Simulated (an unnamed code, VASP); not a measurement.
# Timings for MnNiO2: LDA, HSE06 and more

The system is a crystal of composition MnNiO2. A run at the HSE06 level (4 atoms, 6×6×4 k mesh) finished in 2.1 min in the unnamed code, on one NVIDIA H100 GPU and 2 threads of an AMD EPYC 7R13 (Zen 3).

Cell: 4 atoms, space group P4/mmm, edges of 3.094, 3.094 and 4.374 Å, angles of 90°, 10.47 Å³ per atom. Single points with forces and stress, computed with the unnamed code. Settings: spin-polarised.

| Method | Basis | k mesh | Gap (eV) | Pressure (GPa) | Net moment (μB) | Wall time | Hardware | Notes |
| --- | --- | --- | --- | --- | --- | --- | --- | --- |
| LDA | all-electron LAPW | 9×9×6 | none | −23.7 | 5.88 | 49 s | 4 threads, Arm Neoverse N1 | also bands on a path |
| PBEsol | all-electron LAPW | 9×9×6 | none | −14.9 | 6.26 | 47 s | 4 threads, Arm Neoverse N1 | also bands on a path |
| r²SCAN | PAW, 500 eV | 9×9×6 | none | −8.4 | 6.76 | 28 s | 2 threads, Arm Neoverse V2 |  |
| HSE06 | PAW, 420 eV | 6×6×4 | 0.91 | −5.8 | 7.00 | 2.1 min | 1 × NVIDIA H100 + 2 threads, AMD EPYC 7R13 (Zen 3) | also bands on a path and fields on a grid |
| PBE0 | PAW, 420 eV | 6×6×4 | 1.62 | −5.8 | 7.00 | 44 s | 1 × NVIDIA H100 + 2 threads, AMD EPYC 7R13 (Zen 3) |  |

No ratio to LDA is drawn for r²SCAN, HSE06 or PBE0, since the runs differ in hardware and settings.

The starting cell is the same as above. Relaxations of cell and atoms, computed with VASP 6.6.1. Further output: populations. Settings: a 6×6×4 k mesh; spin-polarised.

| Method | Basis | Relaxed volume (Å³/atom) | Gap (eV) | Net moment (μB) | Hardware | Notes |
| --- | --- | --- | --- | --- | --- | --- |
| PBEsol+U | PAW (Mn_pv, Ni, O), 600 eV | 9.86 | none | 6.82 | 1 MPI rank, AMD EPYC (Zen 5) | U = 3.5 eV on Mn, 4.5 eV on Ni |
| r²SCAN | PAW (Mn_pv, Ni, O), 660 eV | 9.91 | none | 6.65 | 1 MPI rank, Intel Xeon |  |

r²SCAN includes a first relaxation with PBE.

Each step of the r²SCAN (VASP) run was launched with `mpirun -np 1 vasp_std > vasp.out`.

Times are wall-clock times, each measured once on a shared host, where other jobs can slow it. Other jobs may have used the GPU too. The times of the unnamed code are those of a development build of December 2026. With spin, its times can include a search for a lower state. Gaps are read on the k mesh, which can miss the band edges. Some runs may not have reached the lowest state. Results belong to these settings; their convergence is not shown here.
